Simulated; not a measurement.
# Timings for Ga2Al: PBE, CCSD(T) and more

Ga2Al has 3 atoms, and is taken here with a charge of −1 and with spin multiplicity 1. A run at the CCSD(T)/def2-TZVPPD level (156 basis functions) took 15 s, on 4 threads of an Arm Neoverse V1, building on an earlier run.

Neighbour distances: Ga–Ga 2.51 Å, Ga–Al 2.53 Å. Single points, computed with an electronic-structure code. Settings: no search from other starts. Each run used 4 threads of an Arm Neoverse V1.

| Method | Basis | Energy (hartree) | Correlation energy (hartree) | HOMO–LUMO gap (eV) | Wall time | Notes |
| --- | --- | --- | --- | --- | --- | --- |
| BLYP-D4 | def2-TZVPD (151 functions) | −4092.33004 | – | 0.58 | 1.4 s | started from an earlier run |
| PBE-D4 | def2-TZVPD (151 functions) | −4091.46305 | – | 0.57 | 1.2 s | started from an earlier run |
| r²SCAN-D4 | def2-TZVPD (151 functions) | −4092.11296 | – | 0.69 | 3.3 s | started from an earlier run; also forces |
| HF | def2-TZVPD (151 functions) | −4088.39161 | – | 5.40 | 1.4 s | started from an earlier run |
| PBE0-D4 | def2-TZVPD (151 functions) | −4091.54636 | – | 1.77 | 2.1 s | started from an earlier run |
| r²SCAN0-D4 | def2-TZVPD (151 functions) | −4092.04984 | – | 1.82 | 3.8 s | started from an earlier run |
| ωB97M-V | def2-TZVPD (151 functions) | −4091.93302 | – | 4.87 | 7.5 s | started from an earlier run |
| B2PLYP | pcseg-2 (120 functions) | −4091.31086 | – | – | 1.3 s | 23 frozen orbitals |
| MP2 | def2-TZVPD (151 functions) | −4088.91810 | −0.52642 | – | 2.2 s | 23 frozen orbitals; started from an earlier run |
| RPA@PBE | def2-TZVPD (151 functions) | −4089.13995 | −0.80842 | – | 6.0 s | 23 frozen orbitals; started from an earlier run |
| CCSD(T) | def2-TZVPPD (156 functions) | −4088.95020 | −0.55848 | – | 15 s | 23 frozen orbitals; started from an earlier run |

No ratio to PBE-D4/def2-TZVPD is drawn for the higher levels, because of different settings or a start from an earlier run. The highest filled level lies above zero in at least one run, where the extra charge is then held only by the finite basis.

The CCSD(T)/def2-TZVPPD run was launched with `dft run in.yaml --threads 4 --pin off --events-out ev --progress --plain --max-ram 3916MiB`.

Times are wall-clock times, each measured once on a host shared with other jobs, which makes it rough. The times of the program are those of a development build of December 2026. Results belong to these settings; their convergence is not shown here.
